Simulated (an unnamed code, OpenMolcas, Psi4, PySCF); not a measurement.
# Timings for AlHCl2: PBE and more

AlHCl2 has 4 atoms, and is taken here with a charge of +1 and with spin multiplicity 2.

Neighbour distances: Al–Cl 2.02 Å, Al–H 1.52 Å. Single points, run with the unnamed code. Settings: STO-3G (28 functions); unrestricted. Each one ran with 1 thread of an Arm Neoverse V1.

| Method | Energy (hartree) | Correlation energy (hartree) | Wall time | Notes |
| --- | --- | --- | --- | --- |
| PBE | −1149.73516 | – | 5.7 s |  |
| SVWN5 | −1146.15501 | – | 2.8 s |  |
| r²SCAN | −1150.25067 | – | 16 s |  |
| HF | −1148.57253 | – | 0.89 s |  |
| HSE06 | −1149.88289 | – | 7.2 s |  |
| PBE0 | −1149.90231 | – | 3.6 s |  |
| ωB97M-V | −1150.39101 | – | 44 s |  |
| B2PLYP | −1149.82646 | – | 6.0 s | 15 frozen orbitals |
| MP2 | −1148.60691 | −0.03437 | 1.0 s | 15 frozen orbitals |
| RPA@PBE | −1148.69846 | −0.15652 | 9.9 s | 15 frozen orbitals |
| BCCD(T) | −1148.63001 | −0.05747 | 1.4 s | 15 frozen orbitals |
| full CI | −1148.63114 | – | 32 s | 15 frozen orbitals |

No ratio to PBE is drawn for the higher levels, because of different settings or searches for a lower state. MP2 gives 60 % of the correlation energy of BCCD(T).

The geometry is the same as above. Single points, computed with PySCF 2.14.0. Settings: STO-6G (28 functions); unrestricted. Each one ran with 1 thread of an Arm Neoverse V2.

| Method | Energy (hartree) | Correlation energy (hartree) | Notes |
| --- | --- | --- | --- |
| PBE | −1158.57652 | – |  |
| r²SCAN | −1159.09757 | – |  |
| PBE0 | −1158.72603 | – |  |
| B2PLYP | −1158.64414 | – | 15 frozen orbitals |
| MP2 | −1157.38780 | −0.04446 | 15 frozen orbitals |
| CISD | −1157.40475 | −0.06140 | 15 frozen orbitals |
| CCSD(T) | −1157.40950 | −0.06616 | 15 frozen orbitals |
| CCSDT | −1157.41052 | −0.06718 | 15 frozen orbitals |

CCSDT lies 1.02 millihartree below CCSD(T).

The geometry is the same as above. Single points, computed with OpenMolcas 26.06. Settings: STO-3G (28 functions); unrestricted. Each run used 1 thread of an Arm Neoverse V2.

| Method | Energy (hartree) |
| --- | --- |
| PBE | −1149.73517 |
| r²SCAN | −1150.25063 |
| HF | −1148.57253 |
| PBE0 | −1149.90231 |

The geometry is the same as above. Single points, computed with Psi4 1.11. Settings: def2-TZVP (117 functions); unrestricted.

| Method | Energy (hartree) | Hardware | Notes |
| --- | --- | --- | --- |
| revPBE | −1162.96759 | 1 thread, Intel Xeon 6975P-C (Granite Rapids) |  |
| r²SCAN | −1163.09874 | 1 thread, Intel Xeon 6975P-C (Granite Rapids) | also forces |
| O3LYP | −1163.16858 | 1 thread, Intel Xeon Platinum 8581C (Emerald Rapids) |  |

No ratio to revPBE is drawn for r²SCAN or O3LYP, since the runs differ in hardware or settings.

The O3LYP/def2-TZVP run was launched with `psi4 --qcschema job.json -n 1 --memory 1600MB`.

Each time is the wall time of a single run on a shared host, where other jobs can slow it. The unnamed code was a development build of December 2026, and later builds may differ in speed. Unless noted, its times include a search for a lower state from other starts. The results hold for the settings shown, and need not be converged.
